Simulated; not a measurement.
# Timings for C3H10GeOSi: r²SCAN, CCSD(T) and more

C3H10GeOSi (SMILES C[SiH]([GeH3])CC=O) has 16 atoms, and is taken here as neutral and with spin multiplicity 1. A run at the CCSD(T)/def2-SVP level (156 basis functions) needed 88 s, on 2 threads of an Arm Neoverse V2. Every run below took under five minutes.

Neighbour distances include: Ge–Si 2.38 Å, Si–C 1.88 to 1.92 Å, C–O 1.21 Å, C–C 1.49 Å. Single points, computed with an electronic-structure code. Each run used 2 threads of an Arm Neoverse V2.
- MP2 (def2-TZVPP, 354 functions; 18 frozen orbitals): 23 s; energy −2559.80937 hartree, correlation energy −1.12889 hartree
- CCSD(T) (def2-SVP, 156 functions; 18 frozen orbitals): 88 s; energy −2559.11919 hartree, correlation energy −1.02862 hartree

No ratio is drawn from the two times, since the runs differ in settings.

Another geometry was used too. Neighbour distances include: Ge–Si 2.35 Å, Si–C 1.90 to 1.93 Å, C–O 1.20 Å, C–C 1.47 Å. Single point, run with an electronic-structure code. Settings: def2-SVP (156 functions); no search from other starts. r²SCAN-D4 took 4.2 s on 2 threads of an Arm Neoverse V2. Result: energy −2561.41383 hartree, HOMO–LUMO gap 4.42 eV.

The CCSD(T)/def2-SVP run was launched with `dft run input.yaml --threads 2 --pin off --max-ram 5220MiB --events-out events.jsonl --progress --plain --runs-dir runs`.

Times are wall-clock times, each measured once on a host shared with other jobs, which makes it rough. The program was a development build of December 2026, and later builds may differ in speed. Unless noted, its times include a search for a lower state from other starts. The results hold for the settings shown, and need not be converged.
